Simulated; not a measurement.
# C2H8SSn at 8 levels of theory: results, times and hardware

C2H8SSn (SMILES SC[CH2][SnH3]) has 12 atoms, and is taken here as neutral and with spin multiplicity 1. A run at the CCSD(T)/def2-TZVPP level (266 basis functions) needed 5.7 min, on 4 threads of an Arm Neoverse V1. Every run below took under ten minutes.

Neighbour distances include: Sn–C 2.15 Å, C–S 1.82 Å, C–C 1.51 Å, Sn–H 1.71 Å. Single points, computed with an electronic-structure code. Settings: core potential. Each one ran with 4 threads of an Arm Neoverse V1.

| Method | Basis | Energy (hartree) | Correlation energy (hartree) | HOMO–LUMO gap (eV) | Dipole (D) | Wall time | Notes |
| --- | --- | --- | --- | --- | --- | --- | --- |
| PBE-D4 | def2-TZVPP (266 functions) | −693.24011 | – | 4.72 | 0.97 | 3.5 s | also forces |
| r²SCAN-D4 | def2-TZVPP (266 functions) | −693.53085 | – | 5.35 | 1.05 | 7.0 s | also forces |
| PBE0-D4 | def2-TZVPP (266 functions) | −693.30159 | – | 6.77 | – | 4.4 s |  |
| ωB97M-V | def2-TZVPP (266 functions) | −693.39834 | – | 10.45 | 1.01 | 17 s | also forces |
| ωB97X-V | def2-TZVPP (266 functions) | −693.43077 | – | 10.99 | – | 11 s |  |
| B2PLYP | def2-TZVPP (266 functions) | −693.10805 | – | – | – | 8.0 s | 11 frozen orbitals |
| MP2 | def2-QZVPP (506 functions) | −692.42375 | −1.12274 | – | – | 40 s | 11 frozen orbitals |
| CCSD(T) | def2-TZVPP (266 functions) | −692.23840 | −0.95442 | – | – | 5.7 min | 11 frozen orbitals |

With matching settings and hardware, r²SCAN-D4/def2-TZVPP took about 2.0 times as long as PBE-D4/def2-TZVPP, and ωB97M-V/def2-TZVPP about 4.8 times. No ratio to PBE-D4/def2-TZVPP is drawn for the other higher levels, since the runs differ in settings.

The CCSD(T)/def2-TZVPP run was launched with `dft run in.yaml --threads 4 --pin off --events-out ev --progress --plain --max-ram 10444MiB`.

Times are wall-clock times, each measured once on a shared host, where other jobs can slow it. The program was a development build of December 2026, and later builds may differ in speed. Unless noted, its times include a search for a lower state from other starts. The results hold for the settings shown, and need not be converged.
